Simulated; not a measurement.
# What LDA and CCSD(T) cost for C2H4Cl2O

C2H4Cl2O (SMILES COC(Cl)Cl) has 9 atoms, and is taken here as neutral and with spin multiplicity 1. A run at the CCSD(T)/def2-TZVPP level (233 basis functions) took 1.9 min, on 4 threads of an Arm Neoverse V2. Every run below took under five minutes.

Neighbour distances: C–Cl 1.76 to 1.81 Å, C–O 1.35 to 1.42 Å, C–H 1.09 to 1.10 Å. Single points, run with an electronic-structure code. Each one ran with 4 threads of an Arm Neoverse V2.

| Method | Basis | Energy (hartree) | Correlation energy (hartree) | HOMO–LUMO gap (eV) | Dipole (D) | Wall time | Notes |
| --- | --- | --- | --- | --- | --- | --- | --- |
| LDA | def2-TZVPP (233 functions) | −1070.08182 | – | 5.94 | – | 1.1 s |  |
| revPBE-D4 | def2-TZVPP (233 functions) | −1074.12521 | – | 6.03 | – | 1.9 s |  |
| B97M-V | def2-TZVPP (233 functions) | −1074.05466 | – | 6.75 | – | 8.5 s |  |
| r²SCAN-D4 | def2-TZVPP (233 functions) | −1074.17370 | – | 6.57 | 2.72 | 4.4 s | also forces |
| HSE06-D4 | def2-TZVPP (233 functions) | −1073.82266 | – | 7.81 | – | 2.9 s |  |
| LC-ωPBE | def2-TZVPP (233 functions) | −1073.97206 | – | 13.84 | – | 2.2 s |  |
| PBE0-D4 | def2-TZVPP (233 functions) | −1073.84632 | – | 8.61 | – | 2.7 s |  |
| PBE-QIDH | def2-TZVPP (233 functions) | −1073.65072 | – | – | – | 4.7 s | 13 frozen orbitals |
| MP2 | def2-QZVPP (431 functions) | −1073.06319 | −1.04088 | – | – | 17 s | 13 frozen orbitals |
| RPA@PBE | def2-TZVPP (233 functions) | −1073.47723 | −1.54828 | – | – | 4.3 s | 13 frozen orbitals |
| CCSD(T) | def2-TZVPP (233 functions) | −1073.03966 | −1.05002 | – | – | 1.9 min | 13 frozen orbitals |

On like hardware and at like settings, PBE-QIDH/def2-TZVPP took about 4.2 times as long as LDA/def2-TZVPP, RPA@PBE/def2-TZVPP about 3.9 times and CCSD(T)/def2-TZVPP about 100 times. No ratio to LDA/def2-TZVPP is drawn for r²SCAN-D4/def2-TZVPP or MP2/def2-QZVPP, since the runs differ in settings.

The CCSD(T)/def2-TZVPP run was launched with `dft run in.yaml --threads 4 --pin off --events-out ev --progress --plain --max-ram 10444MiB`.

Each time is the wall time of a single run on a shared host, where other jobs can slow it. The times of the program are those of a development build of December 2026. Unless noted, its times include a search for a lower state from other starts. Results belong to these settings; their convergence is not shown here.
